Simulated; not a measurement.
# How long does B3LYP take for C3H5FO?

C3H5FO has 10 atoms, and is taken here as neutral and with spin multiplicity 3, which need not be its ground state. A run at the B3LYP-D4/cc-pVDZ level (95 basis functions) took 1.9 s, on 4 threads of an Arm Neoverse V1. Every run below took under ten seconds.

Neighbour distances: C–F 1.48 Å, C–O 1.04 to 1.73 Å, C–C 1.45 to 1.47 Å, C–H 1.07 to 1.32 Å. No bond of normal length joins C3H3FO, H and H, which come within 1.35 Å. The geometry need not be a minimum. Single point with forces, run with an electronic-structure code. Settings: cc-pVDZ (95 functions); unrestricted. B3LYP-D4 took 1.9 s on 4 threads of an Arm Neoverse V1. Result: energy −291.95056 hartree, dipole 1.63 D.

Another geometry was used too. Neighbour distances: C–F 1.26 Å, C–O 1.29 to 1.33 Å, C–C 1.40 to 1.88 Å, C–H 1.00 to 1.01 Å. The geometry need not be a minimum. Single point with forces, run with an electronic-structure code. Settings: 6-31G (55 functions); unrestricted; no search from other starts. SVWN5 took 0.55 s on 4 threads of an Arm Neoverse V1. Result: energy −289.58187 hartree, dipole 1.11 D.

The B3LYP-D4/cc-pVDZ run was launched with `dft run in.yaml --threads 4 --pin off --events-out ev --progress --plain --max-ram 10444MiB`.

Times are wall-clock times, each measured once on a host shared with other jobs, which makes it rough. The times of the program are those of a development build of December 2026. Unless noted, its times include a search for a lower state from other starts. The results hold for the settings shown, and need not be converged.
